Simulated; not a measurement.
# The cost of calculations on HgCdAsBr

The system is a crystal of composition HgCdAsBr. A run at the HSE06 level (16 atoms, 2×4×2 k mesh) took 2.8 min, on one NVIDIA H100 GPU and 2 threads of an AMD EPYC 7R13 (Zen 3). Every run below took under five minutes.

Cell: 16 atoms, space group Pmma, edges of 10.930, 4.718 and 9.443 Å, angles of 90°, 30.44 Å³ per atom. Single points with forces, stress and bands on a path, computed with an electronic-structure code. Settings: no spin polarisation. Each one ran with one NVIDIA H100 GPU and 2 threads of an AMD EPYC 7R13 (Zen 3).

| Method | Basis | k mesh | Gap (eV) | Pressure (GPa) | Largest force (eV/Å) | Wall time |
| --- | --- | --- | --- | --- | --- | --- |
| PBE | PAW, 420 eV | 2×6×4 | 1.18 | 2.4 | 0.167 | 18 s |
| r²SCAN | PAW, 500 eV | 2×6×4 | 1.58 | 0.8 | 0.017 | 13 s |
| HSE06 | PAW, 420 eV | 2×4×2 | 2.02 | 1.3 | 0.110 | 2.8 min |
| PBE0 | PAW, 420 eV | 2×4×2 | 2.66 | 1.2 | 0.114 | 4.2 min |

No ratio to PBE is drawn for r²SCAN, HSE06 or PBE0, since the runs differ in settings.

Starting cell: 16 atoms, space group Pmma, edges of 10.973, 4.731 and 9.568 Å, angles of 90°, 31.04 Å³ per atom. Relaxation of cell and atoms, computed with an electronic-structure code. Settings: plane waves to 500 eV with PAW; a 2×6×4 k mesh; no spin polarisation. r²SCAN+rVV10 took 51 s on one NVIDIA H100 GPU and 2 threads of an AMD EPYC 7R13 (Zen 3). Result: relaxed volume 30.44 Å³/atom, gap 1.54 eV.

Times are wall-clock times, each measured once on a host shared with other jobs, which makes it rough. Other jobs may have used the GPU too. The times of the program are those of a development build of December 2026. Gaps are read on the k mesh, which can miss the band edges. The results hold for the settings shown, and need not be converged.
